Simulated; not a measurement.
# C2InO2: results and run times by method

C2InO2 has 5 atoms, and is taken here with a charge of −1 and with spin multiplicity 3, which need not be its ground state. A run at the CCSD(T)/def2-SVPD level (118 basis functions) needed 1.9 min, on 2 threads of an Arm Neoverse V1. Every run below took under five minutes.

Neighbour distances: In–O 2.46 Å, In–C 2.41 to 2.71 Å, C–O 1.22 to 1.26 Å, C–C 1.46 Å. Single points, computed with an electronic-structure code. Settings: unrestricted; core potential. Each one ran with 2 threads of an Arm Neoverse V1.
- MP2 (def2-TZVPPD, 210 functions; 8 frozen orbitals): 42 s; energy −415.73411 hartree, correlation energy −1.02288 hartree
- CCSD(T) (def2-SVPD, 118 functions; 8 frozen orbitals): 1.9 min; energy −415.21130 hartree, correlation energy −0.76217 hartree

No ratio is drawn from the two times, since the runs differ in settings. ⟨S²⟩ of the unrestricted determinant reaches 2.26, against 2.00 for a pure spin state.

Another geometry was used too. Neighbour distances: In–O 2.23 Å, In–C 2.30 to 2.56 Å, C–O 1.26 to 1.32 Å, C–C 1.43 Å. Single point, computed with an electronic-structure code. Settings: def2-SVPD (118 functions); unrestricted; no search from other starts; core potential. r²SCAN-D4 took 4.8 s on 2 threads of an Arm Neoverse V1. Result: energy −416.56499 hartree.

The CCSD(T)/def2-SVPD run was launched with `dft run input.yaml --threads 2 --pin off --max-ram 4350MiB --events-out events.jsonl --progress --plain --runs-dir runs`.

Times are wall-clock times, each measured once on a shared host, where other jobs can slow it. The times of the program are those of a development build of December 2026. Unless noted, its times include a search for a lower state from other starts. Results belong to these settings; their convergence is not shown here.
